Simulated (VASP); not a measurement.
# Timings for Tl2GeI6: PBE and r²SCAN

The system is a crystal of composition Tl2GeI6. A run at the r²SCAN level (9 atoms, 5×5×5 k mesh) took 14 min in VASP, with 1 MPI rank on an AMD EPYC (Zen 5).

Cell: 9 atoms, space group Fm-3m, edges of 7.974 Å, angles of 60°, 39.84 Å³ per atom. Single point with forces and stress, computed with VASP 6.6.1. Settings: plane waves to 520 eV with PAW (Ge_d, I, Tl_d); a 4×4×4 k mesh; no spin polarisation. PBE took 2.7 min with 1 MPI rank on an Intel Xeon Platinum 8375C (Ice Lake). Result: no gap, pressure 0.0 GPa.

Another cell: 9 atoms, space group Fm-3m, edges of 7.949 Å, angles of 60°, 39.47 Å³ per atom. Single point with forces and stress, computed with VASP 6.6.1. Settings: plane waves to 550 eV with PAW (Ge_d, I, Tl_d); a 5×5×5 k mesh; no spin polarisation. r²SCAN took 14 min with 1 MPI rank on an AMD EPYC (Zen 5). Result: no gap, pressure 0.6 GPa, largest force 0.517 eV/Å.

The forces show that the atoms are well away from equilibrium. The time of r²SCAN includes a first step with PBE, which took 3.0 min.

Each step of the r²SCAN run was launched with `mpirun -np 1 vasp_std > vasp.out`.

Times are wall-clock times, each measured once on a host shared with other jobs, which makes it rough. The results hold for the settings shown, and need not be converged.
